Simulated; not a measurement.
# Timings for Mg32O31Br: PBEsol and HSE06

The system is a supercell of composition Mg32O31Br with a charge of +1 per cell. A run at the HSE06 level (64 atoms, 1×1×1 shifted k mesh) took 17 s, on one NVIDIA GB300 GPU and 8 threads of an Arm Neoverse V2. Every run below took under a minute.

Cell: 64 atoms, edges of 8.429 Å, angles of 90°, 9.36 Å³ per atom. Single point with forces, populations and analysis of states, run with an electronic-structure code. Settings: plane waves to 420 eV with PAW; a 1×1×1 shifted k mesh; no spin polarisation; symmetry off. HSE06 took 17 s on one NVIDIA GB300 GPU and 8 threads of an Arm Neoverse V2. Result: gap 7.60 eV, largest force 0.071 eV/Å.

Starting cell: 64 atoms, edges of 8.429 Å, angles of 90°, 9.36 Å³ per atom. Its atoms' positions may differ from those above. Relaxation of the atoms, computed with an electronic-structure code. Further output: populations. Settings: plane waves to 420 eV with PAW; a 1×1×1 shifted k mesh; no spin polarisation; symmetry off. PBEsol took 5.4 s on one NVIDIA GB300 GPU and 8 threads of an Arm Neoverse V2. Result: gap 5.72 eV.

The HSE06 run was launched with `dft run in.yaml --threads 8 --pin off --max-ram 76000MiB --runs-dir r --events-out ev --progress --plain --backend cuda --devices 0,`.

Each time is the wall time of a single run on a shared host, where other jobs can slow it. Other jobs may have used the GPU too. The times of the program are those of a development build of December 2026. Gaps lie between the cell's highest filled and lowest empty level on the k mesh. The 1×1×1 mesh is coarse, and a denser one would cost more. Results belong to these settings; their convergence is not shown here.
